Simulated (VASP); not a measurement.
SrCd15Se16 at 2 levels of theory: results, times and hardware

The system is a supercell of composition SrCd15Se16. A run at the r²SCAN level (32 atoms, 3×3×2 k mesh) finished in 4.1 min in VASP, on one NVIDIA H100 GPU and 4 MPI ranks on an AMD EPYC 7R13 (Zen 3).

Cell: 32 atoms, edges of 8.600, 8.600 and 14.040 Å, angles of 90°, 90° and 120°, 28.10 Å³ per atom. Single points with forces and stress, computed with VASP 6.6.1. Settings: a 3×3×2 k mesh; no spin polarisation.

Method  Basis                        Gap (eV)  Pressure (GPa)  Largest force (eV/Å)  Wall time  Hardware                                              Notes
PBE     PAW (Cd, Se, Sr_sv), 520 eV  0.79      4.2             0.026                 11 min     4 MPI ranks, Intel Xeon Platinum 8375C (Ice Lake)
r²SCAN  PAW (Cd, Se, Sr_sv), 440 eV  1.27      2.7             0.070                 4.1 min    1 × NVIDIA H100 + 4 MPI ranks, AMD EPYC 7R13 (Zen 3)  also field gradients

No ratio is drawn from the two times, since the runs differ in hardware and settings. The time of r²SCAN includes a first step with PBE, which took 1.8 min. A busy host probably lengthened the run of r²SCAN.

Each step of the r²SCAN run was launched with:
    mpirun -np 4 vasp_std > vasp.out

Times are wall-clock times, each measured once on a host shared with other jobs, which makes it rough. Other jobs may have used the GPU too. Gaps lie between the cell's highest filled and lowest empty level on the k mesh. The results hold for the settings shown, and need not be converged.
